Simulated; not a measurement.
# Timings for Os4: PBE, RPA@PBE and more

Os4 has 4 atoms, and is taken here as neutral and with spin multiplicity 5, which need not be its ground state. A run at the RPA@PBE/def2-TZVP level (160 basis functions) finished in 16 s, on 4 threads of an Arm Neoverse V1, building on an earlier run. Every run below took under five minutes.

Neighbour distances: Os–Os 2.30 to 3.21 Å. Single points, run with an electronic-structure code. Settings: def2-TZVP (160 functions); unrestricted; no search from other starts; core potential; started from an earlier run. Hardware for each run: 4 threads of an Arm Neoverse V1.

| Method | Energy (hartree) | Correlation energy (hartree) | Wall time | Notes |
| --- | --- | --- | --- | --- |
| PBE-D4 | −362.88999 | – | 14 s |  |
| r²SCAN-D4 | −362.83298 | – | 46 s |  |
| CAM-B3LYP-D4 | −362.32130 | – | 33 s |  |
| PBE0-D4 | −362.56713 | – | 26 s |  |
| ωB97M-V | −362.13966 | – | 2.1 min |  |
| B2PLYP | −361.99449 | – | 29 s | no frozen orbitals |
| MP2 | −360.85727 | −1.65372 | 36 s | no frozen orbitals |
| RPA@PBE | −361.40943 | −2.51791 | 16 s | no frozen orbitals |

No ratio to PBE-D4 is drawn for the higher levels, because of a start from an earlier run. ⟨S²⟩ of the unrestricted determinant reaches 10.09, against 6.00 for a pure spin state.

The RPA@PBE run was launched with `dft run in.yaml --threads 4 --pin off --events-out ev --progress --plain --max-ram 3916MiB`.

Each time is the wall time of a single run on a shared host, where other jobs can slow it. The times of the program are those of a development build of December 2026. The results hold for the settings shown, and need not be converged.
